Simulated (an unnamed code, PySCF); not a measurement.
# Timings for C3H4FNO: r²SCAN, CCSD(T) and more

C3H4FNO (SMILES O=CNC=CF) has 10 atoms, and is taken here as neutral and with spin multiplicity 1. A run at the CCSD(T)/def2-SVP level (104 basis functions) finished in 13 s in the unnamed code, on 2 threads of an Arm Neoverse V1.

Neighbour distances include: C–F 1.35 Å, C–O 1.22 Å, C–N 1.38 to 1.39 Å, C–C 1.35 Å. Single points, run with the unnamed code. Hardware for each run: 2 threads of an Arm Neoverse V1.

| Method | Basis | Energy (hartree) | Correlation energy (hartree) | Wall time | Notes |
| --- | --- | --- | --- | --- | --- |
| MP2 | def2-TZVPP (242 functions) | −345.95764 | −1.15638 | 6.9 s | 6 frozen orbitals |
| CCSD(T) | def2-SVP (104 functions) | −345.37510 | −0.98340 | 13 s | 6 frozen orbitals |

No ratio is drawn from the two times, since the runs differ in settings.

Another geometry was used too. Neighbour distances include: C–F 1.33 Å, C–O 1.20 Å, C–N 1.36 to 1.40 Å, C–C 1.33 Å. NMR calculation, run with PySCF 2.14.0 (with in-house routines). Settings: pcSseg-1 (122 functions); density fitting; PBE0. Result: mean C shielding 47.2 ppm, mean H shielding 25.39 ppm, HOMO–LUMO gap 6.82 eV.

Another geometry was used too. Neighbour distances include: C–F 1.35 Å, C–O 1.20 Å, C–N 1.36 to 1.39 Å, C–C 1.33 Å. Single point, computed with the unnamed code. Settings: def2-SVP (104 functions); no search from other starts. r²SCAN-D4 took 1.6 s on 2 threads of an Arm Neoverse V1. Result: energy −346.08635 hartree.

The CCSD(T)/def2-SVP run was launched with `dft run input.yaml --threads 2 --pin off --max-ram 4350MiB --events-out events.jsonl --progress --plain --runs-dir runs`.

Each time is the wall time of a single run on a shared host, where other jobs can slow it. The times of the unnamed code are those of a development build of December 2026. Unless noted, its times include a search for a lower state from other starts. Results belong to these settings; their convergence is not shown here.
